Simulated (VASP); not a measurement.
# How long does r²SCAN take for PaS2?

The system is a crystal of composition PaS2. A run at the r²SCAN level (3 atoms, 10×10×10 k mesh) took 15 min in VASP, with 1 MPI rank on an Intel Xeon.

Cell: 3 atoms, space group Fm-3m, edges of 4.597 Å, angles of 60°, 22.90 Å³ per atom. Single points with populations, run with VASP 6.6.1. Settings: a 10×10×10 k mesh; spin-polarised.
- LDA (plane waves to 500 eV with PAW (Pa, S)): 2.0 min with 1 MPI rank on an AMD EPYC (Zen 5); no gap, pressure −5.8 GPa, net moment 1.00 μB
- PBEsol (plane waves to 500 eV with PAW (Pa, S)): 2.4 min with 1 MPI rank on an AMD EPYC (Zen 5); no gap, pressure −4.2 GPa, net moment 1.00 μB
- r²SCAN (plane waves to 800 eV with PAW (Pa, S); also fields on a grid): 15 min with 1 MPI rank on an Intel Xeon; no gap, pressure 0.7 GPa, net moment 1.00 μB

No ratio to LDA is drawn for r²SCAN, since the runs differ in hardware and settings. The time of r²SCAN includes a first step with PBE, which took 4.0 min.

Each step of the r²SCAN run was launched with `mpirun -np 1 vasp_std > vasp.out`.

Each time is the wall time of a single run on a host shared with other jobs, which makes it rough. The results hold for the settings shown, and need not be converged.
